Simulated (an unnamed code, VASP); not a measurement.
# RbH at 9 levels of theory: results, times and hardware

The system is a crystal of composition RbH. A run at the G₀W₀@PBE level (4 atoms, 6×6×2 k mesh) finished in 23 min in the unnamed code, on 2 threads of an Intel Xeon at 2.7 GHz.

Cell: 4 atoms, space group P6_3/mmc, edges of 4.128, 4.128 and 7.311 Å, angles of 90°, 90° and 120°, 26.97 Å³ per atom. Single points, run with the unnamed code. Settings: no spin polarisation.

| Method | Basis | k mesh | Gap (eV) | Pressure (GPa) | Correlation energy (eV/atom) | Wall time | Hardware | Notes |
| --- | --- | --- | --- | --- | --- | --- | --- | --- |
| PBE | PAW, 420 eV | 12×12×4 | 2.96 | 0.3 | – | 3.7 s | 2 threads, Intel Xeon at 2.7 GHz | also forces, stress and bands on a path |
| PBEsol | PAW, 420 eV | 6×6×2 | 2.77 | −0.4 | – | 0.89 s | 4 threads, Arm Neoverse N1 | also forces and stress |
| r²SCAN | PAW, 500 eV | 6×6×4 | 3.36 | 0.0 | – | 3.1 s | 2 threads, Arm Neoverse V1 | also forces and stress |
| HSE06 | PAW, 420 eV | 6×6×2 | 3.95 | 0.2 | – | 17 s | 4 threads, Arm Neoverse N1 | also forces and stress |
| PBE0 | PAW, 420 eV | 6×6×2 | 4.67 | 0.1 | – | 48 s | 2 threads, Intel Xeon at 2.7 GHz | also forces, stress and bands on a path |
| RPA@PBE | norm-conserving potentials, 980 eV | 6×6×2 | – | – | −6.834 | 8.8 min | 1 × NVIDIA H100 + 2 threads, AMD EPYC 7R13 (Zen 3) | response to 186 eV, extrapolated |
| G₀W₀@HSE06 | PAW, 420 eV | 6×6×2 | 5.72 | – | – | 11 min | 2 threads, Arm Neoverse V1 | 405 empty bands; screening to 140 eV; contour deformation |
| G₀W₀@PBE | PAW, 420 eV | 6×6×2 | 5.13 | – | – | 23 min | 2 threads, Intel Xeon at 2.7 GHz | 799 empty bands; screening to 220 eV; contour deformation |
| G₀W₀@r²SCAN | PAW, 500 eV | 6×6×2 | 5.41 | – | – | 5.9 min | 2 threads, Arm Neoverse V1 | 405 empty bands; screening to 140 eV; contour deformation |

No ratio to PBE is drawn for the higher levels, since the runs differ in hardware or settings. The gap is 1.18 eV wider with HSE06 than with PBEsol. The 5.72 eV of G₀W₀@HSE06 is a quasiparticle gap; its starting point has 3.95 eV.

The cell is the same as above. Single points with forces and stress, computed with VASP 6.6.1. Settings: no spin polarisation. Hardware for each run: 1 MPI rank on an Intel Xeon Platinum 8375C (Ice Lake).

| Method | Basis | k mesh | Gap (eV) | Pressure (GPa) | Notes |
| --- | --- | --- | --- | --- | --- |
| PBE | PAW (H, Rb_sv), 500 eV | 6×6×2 | 2.95 | 0.3 | also fields on a grid |
| r²SCAN | PAW (H, Rb_sv), 550 eV | 6×6×4 | 3.36 | 0.0 |  |
| HSE06 | PAW (H, Rb_sv), 400 eV | 6×6×2 | 3.95 | 0.0 |  |

The starting cell is the same as above. Relaxation of cell and atoms, run with the unnamed code. Settings: plane waves to 420 eV with PAW; a 6×6×2 k mesh; no spin polarisation. HSE06 took 1.7 min on 2 threads of an Intel Xeon at 2.7 GHz. Result: relaxed volume 27.31 Å³/atom, gap 3.95 eV.

Starting cell: 4 atoms, space group P6_3/mmc, edges of 5.039, 5.039 and 6.015 Å, angles of 90°, 90° and 120°, 33.07 Å³ per atom. Relaxations of cell and atoms, run with the unnamed code. Settings: a 6×6×4 k mesh; no spin polarisation. Each one ran with 2 threads of an Arm Neoverse V1.

| Method | Basis | Relaxed volume (Å³/atom) | Gap (eV) | Wall time | Notes |
| --- | --- | --- | --- | --- | --- |
| PBEsol | PAW, 420 eV | 31.26 | 3.15 | 4.2 s |  |
| r²SCAN | PAW, 500 eV | 32.69 | 3.46 | 14 s | also fields on a grid |

No ratio is drawn from the two times, since the runs differ in settings.

The G₀W₀@PBE run was launched with `dft run input.yaml --threads 2 --pin off --max-ram 2211MiB --backend cpu --events-out ev --progress --plain --runs-dir out`.

Each time is the wall time of a single run on a shared host, where other jobs can slow it. Other jobs may have used the GPU too. The times of the unnamed code are those of a development build of December 2026. Gaps are read on the k mesh, which can miss the band edges. Results belong to these settings; their convergence is not shown here.
